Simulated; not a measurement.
CAuFOS at 2 levels of theory: results, times and hardware

CAuFOS (SMILES [F][Au-][O+]=C=S) has 5 atoms, and is taken here as neutral and with spin multiplicity 1. A run at the CCSD(T)/def2-SVP level (92 basis functions) needed 55 s, on 1 thread of an AMD EPYC (Zen 3).

Neighbour distances: Au–F 1.91 Å, Au–O 2.10 Å, C–S 1.55 Å, C–O 1.17 Å. Single points, computed with an electronic-structure code. Settings: core potential. Hardware for each run: 1 thread of an AMD EPYC (Zen 3).

Method   Basis                       Energy (hartree)  Correlation energy (hartree)  Wall time  Notes
MP2      def2-TZVPP (191 functions)  −746.00886        −1.41919                      24 s       8 frozen orbitals
CCSD(T)  def2-SVP (92 functions)     −745.17349        −0.99789                      55 s       8 frozen orbitals

No cost ratio is given, since the runs differ in settings. A busy host probably lengthened the run of MP2/def2-TZVPP.

The CCSD(T)/def2-SVP run was launched with:
    dft run input.yaml --threads 1 --pin off --max-ram 2610MiB --events-out events.jsonl --progress --plain --runs-dir runs

Times are wall-clock times, each measured once on a shared host, where other jobs can slow it. The program was a development build of December 2026, and later builds may differ in speed. Unless noted, its times include a search for a lower state from other starts. The results hold for the settings shown, and need not be converged.
